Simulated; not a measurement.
The cost of calculations on WF

WF has 2 atoms, and is taken here with a charge of +1 and with spin multiplicity 3, which need not be its ground state. A run at the RPA@PBE/def2-TZVPP level (87 basis functions) finished in 19 s, on 1 thread of an AMD EPYC 7R13 (Zen 3). Every run below took under five minutes.

Neighbour distances: W–F 1.79 Å. Single points, computed with an electronic-structure code. Settings: unrestricted; core potential.

Method   Basis                       Energy (hartree)  Correlation energy (hartree)  Wall time  Hardware                                            Notes
PBE      def2-TZVPP (87 functions)   −166.51502        –                             17 s       1 thread, AMD EPYC 7R13 (Zen 3)
r²SCAN   def2-TZVPP (87 functions)   −166.57537        –                             57 s       1 thread, AMD EPYC 7R13 (Zen 3)
HF       def2-TZVPP (87 functions)   −165.56710        –                             14 s       1 thread, AMD EPYC 7R13 (Zen 3)
HSE06    def2-TZVPP (87 functions)   −166.46253        –                             34 s       1 thread, AMD EPYC 7R13 (Zen 3)
PBE0     def2-TZVPP (87 functions)   −166.46703        –                             14 s       1 thread, AMD EPYC 7R13 (Zen 3)
ωB97M-V  def2-TZVPP (87 functions)   −166.45707        –                             68 s       1 thread, AMD EPYC 7R13 (Zen 3)
B2PLYP   def2-TZVPP (87 functions)   −166.32832        –                             31 s       1 thread, AMD EPYC 7R13 (Zen 3)                     5 frozen orbitals
B2PLYP   def2-QZVPP (138 functions)  −166.34348        –                             11 s       1 × NVIDIA H100 + 2 threads, AMD EPYC 7R13 (Zen 3)  5 frozen orbitals
MP2      def2-SVP (46 functions)     −165.68197        −0.26028                      3.2 s      1 thread, Arm Neoverse V2                           5 frozen orbitals
RPA@PBE  def2-TZVPP (87 functions)   −166.10002        −0.57544                      19 s       1 thread, AMD EPYC 7R13 (Zen 3)                     5 frozen orbitals

No ratio to PBE/def2-TZVPP is drawn for the higher levels, because of different hardware or settings or searches for a lower state. ⟨S²⟩ of the unrestricted determinant reaches 3.01, against 2.00 for a pure spin state.

The RPA@PBE/def2-TZVPP run was launched with:
    dft run in.yaml --threads 1 --pin off --events-out ev --progress --plain --max-ram 4096MiB --backend cpu

Times are wall-clock times, each measured once on a host shared with other jobs, which makes it rough. Other jobs may have used the GPU too. The program was a development build of December 2026, and later builds may differ in speed. Unless noted, its times include a search for a lower state from other starts. Results belong to these settings; their convergence is not shown here.
